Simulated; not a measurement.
# Mg3 at 4 levels of theory: results, times and hardware

Mg3 has 3 atoms, and is taken here with a charge of +1 and with spin multiplicity 2. A run at the CCSD(T)/def2-TZVPP level (96 basis functions) took 7.5 s, on 4 threads of an AMD EPYC 7B13 (Zen 3), building on an earlier run. Every run below took under ten seconds.

Neighbour distances: Mg–Mg 3.30 Å. Single points, computed with an electronic-structure code. Settings: unrestricted. Each one ran with 4 threads of an AMD EPYC 7B13 (Zen 3).

| Method | Basis | Energy (hartree) | Correlation energy (hartree) | Wall time | Notes |
| --- | --- | --- | --- | --- | --- |
| PBE | def2-TZVP (96 functions) | −599.61713 | – | 1.8 s | no search from other starts; started from an earlier run |
| r²SCAN | def2-TZVP (96 functions) | −599.89519 | – | 3.9 s | no search from other starts; started from an earlier run |
| PBE0 | def2-TZVP (96 functions) | −599.66887 | – | 7.5 s |  |
| CCSD(T) | def2-TZVPP (96 functions) | −599.19724 | −0.58345 | 7.5 s | 3 frozen orbitals; no search from other starts; started from an earlier run |

No ratio to PBE/def2-TZVP is drawn for r²SCAN/def2-TZVP, PBE0/def2-TZVP or CCSD(T)/def2-TZVPP, because of different settings or a start from an earlier run. ⟨S²⟩ of the unrestricted determinant reaches 1.20, against 0.75 for a pure spin state.

The CCSD(T)/def2-TZVPP run was launched with `dft run in.yaml --threads 4 --pin off --events-out ev --progress --plain --max-ram 3916MiB`.

Each time is the wall time of a single run on a host shared with other jobs, which makes it rough. The program was a development build of December 2026, and later builds may differ in speed. Unless noted, its times include a search for a lower state from other starts. The results hold for the settings shown, and need not be converged.
